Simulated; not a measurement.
# Mg2N2 at 11 levels of theory: results, times and hardware

Mg2N2 has 4 atoms, and is taken here as neutral and with spin multiplicity 1. A run at the CCSD(T)/def2-TZVPP level (126 basis functions) needed 26 s, on 4 threads of an Arm Neoverse V2, building on an earlier run.

Neighbour distances: Mg–Mg 2.79 Å, Mg–N 1.92 Å. Single points, computed with an electronic-structure code. Hardware for each run: 4 threads of an Arm Neoverse V2.

| Method | Basis | Energy (hartree) | Correlation energy (hartree) | HOMO–LUMO gap (eV) | Wall time | Notes |
| --- | --- | --- | --- | --- | --- | --- |
| PBE-D4 | def2-TZVP (126 functions) | −509.15953 | – | 0.16 | 0.90 s | no search from other starts; started from an earlier run |
| B97M-V | def2-TZVP (126 functions) | −509.40264 | – | 0.28 | 2.7 s | no search from other starts; started from an earlier run |
| r²SCAN-D4 | def2-TZVP (126 functions) | −509.40429 | – | 0.53 | 1.8 s | no search from other starts; started from an earlier run |
| HF | 6-31G (44 functions) | −507.77182 | – | 5.66 | 0.20 s | no search from other starts |
| B3LYP-D4 | def2-TZVP (126 functions) | −509.55197 | – | 1.41 | 1.1 s | no search from other starts; started from an earlier run |
| PBE0-D4 | def2-TZVP (126 functions) | −509.16019 | – | 1.84 | 1.7 s | started from an earlier run |
| r²SCANh-D4 | def2-TZVP (126 functions) | −509.38154 | – | 1.16 | 1.9 s | no search from other starts; started from an earlier run |
| B2PLYP | def2-TZVP (126 functions) | −509.31965 | – | – | 1.6 s | 4 frozen orbitals; no search from other starts; started from an earlier run |
| MP2 | def2-TZVP (126 functions) | −508.75978 | −0.86528 | – | 1.9 s | 4 frozen orbitals; no search from other starts; started from an earlier run |
| RPA@PBE | def2-TZVP (126 functions) | −509.13410 | −1.30061 | – | 3.3 s | 4 frozen orbitals; no search from other starts; started from an earlier run |
| CCSD(T) | def2-TZVPP (126 functions) | −508.79725 | −0.90275 | – | 26 s | 4 frozen orbitals; no search from other starts; started from an earlier run |

No ratio to PBE-D4/def2-TZVP is drawn for the higher levels, because of different settings or a start from an earlier run.

The CCSD(T)/def2-TZVPP run was launched with `dft run in.yaml --threads 4 --pin off --events-out ev --progress --plain --max-ram 3916MiB`.

Each time is the wall time of a single run on a shared host, where other jobs can slow it. The times of the program are those of a development build of December 2026. Unless noted, its times include a search for a lower state from other starts. The results hold for the settings shown, and need not be converged.
